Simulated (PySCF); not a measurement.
# The cost of calculations on C7H6FO

C7H6FO (SMILES O=CC1=CC(=[F+])C=CC1) has 15 atoms, and is taken here with a charge of +1 and with spin multiplicity 1. An NMR calculation at the PBE0/pcSseg-1 level (183 basis functions) needed 16 s in PySCF, on 1 thread of an Intel Xeon 6975P-C (Granite Rapids). Every run below took under a minute.

Neighbour distances: C–F 1.29 Å, C–O 1.20 Å, C–C 1.37 to 1.50 Å, C–H 1.09 to 1.11 Å. NMR calculation, computed with PySCF 2.14.0 (with in-house routines). Settings: pcSseg-1 (183 functions); density fitting. PBE0 took 16 s on 1 thread of an Intel Xeon 6975P-C (Granite Rapids). Result: mean C shielding 28.8 ppm, mean H shielding 23.52 ppm, HOMO–LUMO gap 3.62 eV.

The geometry is the same as above. Single point, run with PySCF 2.14.0 (with in-house routines). Settings: def2-TZVP (315 functions); density fitting. ωB97X-D3(BJ) took 23 s on 1 thread of an Intel Xeon 6975P-C (Granite Rapids). Result: energy −445.41586 hartree, HOMO–LUMO gap 8.21 eV.

Each time is the wall time of a single run on a host shared with other jobs, which makes it rough. Results belong to these settings; their convergence is not shown here.
